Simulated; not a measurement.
# How long does CCSD(T) take for C4H5ClO2?

C4H5ClO2 (SMILES O=C(O)C=CCCl) has 12 atoms, and is taken here as neutral and with spin multiplicity 1. A run at the CCSD(T)/def2-SVP level (127 basis functions) finished in 29 s, on 2 threads of an Intel Xeon at 2.7 GHz.

Neighbour distances include: C–Cl 1.81 Å, C–O 1.21 to 1.35 Å, C–C 1.34 to 1.48 Å, O–H 0.97 Å. Single points, computed with an electronic-structure code. Each one ran with 2 threads of an Intel Xeon at 2.7 GHz.

| Method | Basis | Energy (hartree) | Correlation energy (hartree) | Wall time | Notes |
| --- | --- | --- | --- | --- | --- |
| MP2 | def2-TZVPP (298 functions) | −765.04022 | −1.29243 | 18 s | 11 frozen orbitals |
| CCSD(T) | def2-SVP (127 functions) | −764.33950 | −1.10725 | 29 s | 11 frozen orbitals |

No cost ratio is given, since the runs differ in settings.

Another geometry was used too. Neighbour distances include: C–Cl 1.80 Å, C–O 1.20 to 1.34 Å, C–C 1.33 to 1.48 Å, O–H 0.97 Å. Single point, run with an electronic-structure code. Settings: def2-SVP (127 functions); no search from other starts. r²SCAN-D4 took 2.0 s on 2 threads of an Intel Xeon at 2.7 GHz. Result: energy −765.51492 hartree.

The CCSD(T)/def2-SVP run was launched with `dft run input.yaml --threads 2 --pin off --max-ram 4350MiB --events-out events.jsonl --progress --plain --runs-dir runs`.

Each time is the wall time of a single run on a host shared with other jobs, which makes it rough. The times of the program are those of a development build of December 2026. Unless noted, its times include a search for a lower state from other starts. The results hold for the settings shown, and need not be converged.
